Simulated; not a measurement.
# GaGeNH2F2 at 2 levels of theory: results, times and hardware

GaGeNH2F2 has 7 atoms, and is taken here as neutral and with spin multiplicity 3, which need not be its ground state. A run at the r²SCAN-D4/def2-SVP level (116 basis functions) needed 4.2 s, on 2 threads of an Intel Xeon Platinum 8259CL (Cascade Lake). Every run below took under a minute.

Neighbour distances: Ge–F 2.12 to 2.15 Å, Ga–F 2.17 to 2.20 Å, Ga–N 1.99 Å, N–H 1.02 Å. Single points, run with an electronic-structure code. Settings: unrestricted. Each one ran with 2 threads of an Intel Xeon Platinum 8259CL (Cascade Lake).

| Method | Basis | Energy (hartree) | Wall time | Notes |
| --- | --- | --- | --- | --- |
| r²SCAN-D4 | def2-SVP (116 functions) | −4256.69228 | 4.2 s | no search from other starts |
| HF | STO-3G (53 functions) | −4203.61957 | 17 s |  |

No cost ratio is given, since the runs differ in settings.

The r²SCAN-D4/def2-SVP run was launched with `dft run input.yaml --threads 2 --pin off --max-ram 4350MiB --events-out events.jsonl --progress --plain --runs-dir runs`.

Each time is the wall time of a single run on a shared host, where other jobs can slow it. The program was a development build of December 2026, and later builds may differ in speed. Unless noted, its times include a search for a lower state from other starts. The results hold for the settings shown, and need not be converged.
